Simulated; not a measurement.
C45H28 at 2 levels of theory: results, times and hardware

The system is a wire of composition C45H28. A run at the HSE06 level (73 atoms, 1×1×4 k mesh) took 12 min, on 7 threads of an Arm Neoverse V2.

Starting cell: 73 atoms, edges of 20.200, 20.200 and 3.554 Å, angles of 90°. Relaxation of the atoms, computed with an electronic-structure code. Further output: populations. Settings: plane waves to 420 eV with PAW; a 1×1×6 k mesh; no spin polarisation. PBEsol took 2.3 min on 7 threads of an Arm Neoverse V2. Result: gap 3.05 eV.

Cell: 73 atoms, edges of 20.200, 20.200 and 3.554 Å, angles of 90°. Its atoms' positions may differ from those above. Single point with forces, populations and analysis of states, run with an electronic-structure code. Settings: plane waves to 420 eV with PAW; a 1×1×4 k mesh; no spin polarisation. HSE06 took 12 min on 7 threads of an Arm Neoverse V2. Result: gap 3.88 eV, largest force 0.450 eV/Å.

Times are wall-clock times, each measured once on a shared host, where other jobs can slow it. The times of the program are those of a development build of December 2026. Gaps lie between the cell's highest filled and lowest empty level on the k mesh. The results hold for the settings shown, and need not be converged.
